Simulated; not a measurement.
C7H8S at 2 levels of theory: results, times and hardware

C7H8S (SMILES C=C1C2CCC(=S)C12) has 16 atoms, and is taken here as neutral and with spin multiplicity 1. A run at the r²SCAN-D4/def2-SVP level (156 basis functions) finished in 3.3 s, on 4 threads of an Arm Neoverse V1. Every run below took under ten seconds.

Neighbour distances: C–S 1.62 Å, C–C 1.31 to 1.53 Å, C–H 1.08 to 1.09 Å. Single points, computed with an electronic-structure code. Each one ran with 4 threads of an Arm Neoverse V1.

Method     Basis                     Energy (hartree)  Wall time  Notes
r²SCAN-D4  def2-SVP (156 functions)  −669.16435        3.3 s      no search from other starts
HF         STO-3G (52 functions)     −659.56501        0.28 s

No cost ratio is given, since the runs differ in settings.

The r²SCAN-D4/def2-SVP run was launched with:
    dft run input.yaml --threads 4 --pin off --max-ram 7830MiB --events-out events.jsonl --progress --plain --runs-dir runs

Times are wall-clock times, each measured once on a host shared with other jobs, which makes it rough. The times of the program are those of a development build of December 2026. Unless noted, its times include a search for a lower state from other starts. Results belong to these settings; their convergence is not shown here.
